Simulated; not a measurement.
# The cost of calculations on BSiNH4F

BSiNH4F has 8 atoms, and is taken here as neutral and with spin multiplicity 2. A run at the r²SCAN-D4/def2-SVP level (80 basis functions) finished in 3.9 s, on 1 thread of an Arm Neoverse V1. Every run below took under ten seconds.

Neighbour distances: Si–N 1.70 Å, B–F 1.29 Å, B–N 1.26 Å, Si–H 1.45 Å. No bond of normal length joins BSiNH2F, H and H, which come within 0.78 Å. Single points, run with an electronic-structure code. Settings: unrestricted. Hardware for each run: 1 thread of an Arm Neoverse V1.

| Method | Basis | Energy (hartree) | Wall time | Notes |
| --- | --- | --- | --- | --- |
| r²SCAN-D4 | def2-SVP (80 functions) | −470.99218 | 3.9 s | no search from other starts |
| HF | STO-3G (28 functions) | −464.05525 | 0.20 s |  |

No cost ratio is given, since the runs differ in settings.

The r²SCAN-D4/def2-SVP run was launched with `dft run input.yaml --threads 1 --pin off --max-ram 2610MiB --events-out events.jsonl --progress --plain --runs-dir runs`.

Times are wall-clock times, each measured once on a shared host, where other jobs can slow it. The program was a development build of December 2026, and later builds may differ in speed. Unless noted, its times include a search for a lower state from other starts. The results hold for the settings shown, and need not be converged.
